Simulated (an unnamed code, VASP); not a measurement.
# How long does HSE06 take for Al36N36HCl?

The system is a slab of composition Al36N36HCl. A run at the HSE06-D3(BJ) level (74 atoms, 1×1×1 k mesh) finished in 90 s in the unnamed code, on 8 threads of an Intel Xeon Platinum 8259CL (Cascade Lake).

Cell: 74 atoms, edges of 9.336, 9.964 and 21.788 Å, angles of 90°. Single points, computed with the unnamed code. Settings: a 1×1×1 k mesh; no spin polarisation.

| Method | Basis | Gap (eV) | Largest force (eV/Å) | Wall time | Hardware | Notes |
| --- | --- | --- | --- | --- | --- | --- |
| LDA | PAW, 420 eV | 1.55 | 2.806 | 7.0 s | 8 threads, Intel Xeon Platinum 8259CL (Cascade Lake) | also forces |
| PBE | PAW, 420 eV | 1.54 | 2.505 | 7.8 s | 8 threads, Intel Xeon Platinum 8259CL (Cascade Lake) | also forces |
| r²SCAN | PAW, 500 eV | 1.91 | 2.895 | 43 s | 8 threads, Intel Xeon Platinum 8259CL (Cascade Lake) | also forces |
| HSE06-D3(BJ) | PAW, 420 eV | 2.62 | – | 90 s | 8 threads, Intel Xeon Platinum 8259CL (Cascade Lake) |  |
| HSE06-D3(BJ) | PAW, 420 eV | 2.62 | – | 14 s | 1 × NVIDIA H100 + 4 threads, AMD EPYC 7R13 (Zen 3) |  |

No ratio to PBE is drawn for r²SCAN, HSE06-D3(BJ) (CPU) or HSE06-D3(BJ) (GPU), since the runs differ in hardware or settings. From PBE to HSE06-D3(BJ) (CPU) the gap goes from 1.54 to 2.62 eV. The forces show that the atoms are well away from equilibrium.

The cell is the same as above. Single points with forces and stress, run with VASP 6.6.1. Settings: a 1×1×1 k mesh; no spin polarisation.

| Method | Basis | Gap (eV) | Largest force (eV/Å) | Hardware | Notes |
| --- | --- | --- | --- | --- | --- |
| PBE | PAW (Al, Cl, H, N), 520 eV | 1.54 | 2.510 | 1 MPI rank, Intel Xeon |  |
| r²SCAN | PAW (Al, Cl, H, N), 580 eV | 1.91 | 2.900 | 1 MPI rank, AMD EPYC (Zen 5) | also fields on a grid |
| HSE06-D3(BJ) | PAW (Al, Cl, H, N), 520 eV | 2.62 | 3.181 | 1 × NVIDIA H100 + 4 MPI ranks, AMD EPYC 7R13 (Zen 3) | PRECFOCK = Fast |

From PBE to HSE06-D3(BJ) the gap goes from 1.54 to 2.62 eV. The forces show that the atoms are well away from equilibrium.

The HSE06-D3(BJ) (unnamed code, CPU) run was launched with `dft run input.yaml --threads 8 --pin off --max-ram 15360MiB --backend cpu --events-out ev --progress --plain --runs-dir out`.

Times are wall-clock times, each measured once on a shared host, where other jobs can slow it. Other jobs may have used the GPU too. The unnamed code was a development build of December 2026, and later builds may differ in speed. Gaps lie between the cell's highest filled and lowest empty level on the k mesh. The results hold for the settings shown, and need not be converged.
